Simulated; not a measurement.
# The cost of calculations on C2H6GaN

C2H6GaN (SMILES C=[N][GaH][CH3]) has 10 atoms, and is taken here as neutral and with spin multiplicity 1. A run at the CCSD(T)/def2-TZVPP level (225 basis functions) took 2.1 min, on 4 threads of an Arm Neoverse V1.

Neighbour distances include: Ga–N 1.82 Å, Ga–C 1.96 Å, C–N 1.24 Å, Ga–H 1.56 Å. Single points, computed with an electronic-structure code. Each one ran with 4 threads of an Arm Neoverse V1.

| Method | Basis | Energy (hartree) | Correlation energy (hartree) | HOMO–LUMO gap (eV) | Dipole (D) | Wall time | Notes |
| --- | --- | --- | --- | --- | --- | --- | --- |
| PBE-D4 | def2-TZVPP (225 functions) | −2058.99414 | – | 3.61 | 0.99 | 2.3 s | also forces |
| r²SCAN-D4 | def2-TZVPP (225 functions) | −2059.36766 | – | 4.07 | 1.01 | 4.3 s | also forces |
| B3LYP-D4 | def2-TZVPP (225 functions) | −2059.52862 | – | 5.36 | 1.00 | 4.0 s | also forces |
| PBE0-D4 | def2-TZVPP (225 functions) | −2059.04423 | – | 5.81 | – | 2.7 s |  |
| ωB97X-V | def2-TZVPP (225 functions) | −2059.23845 | – | 10.05 | – | 7.5 s |  |
| B2PLYP | def2-TZVPP (225 functions) | −2058.97629 | – | – | – | 5.0 s | 12 frozen orbitals |
| MP2 | def2-QZVPP (440 functions) | −2058.05893 | −1.05446 | – | – | 24 s | 12 frozen orbitals |
| CCSD(T) | def2-TZVPP (225 functions) | −2057.78953 | −0.83186 | – | – | 2.1 min | 12 frozen orbitals |

At the same numerical settings on the same kind of machine, r²SCAN-D4/def2-TZVPP took about 1.9 times as long as PBE-D4/def2-TZVPP, and B3LYP-D4/def2-TZVPP about 1.8 times. No ratio to PBE-D4/def2-TZVPP is drawn for the other higher levels, since the runs differ in settings.

The CCSD(T)/def2-TZVPP run was launched with `dft run in.yaml --threads 4 --pin off --events-out ev --progress --plain --max-ram 10444MiB`.

Times are wall-clock times, each measured once on a host shared with other jobs, which makes it rough. The times of the program are those of a development build of December 2026. Unless noted, its times include a search for a lower state from other starts. The results hold for the settings shown, and need not be converged.
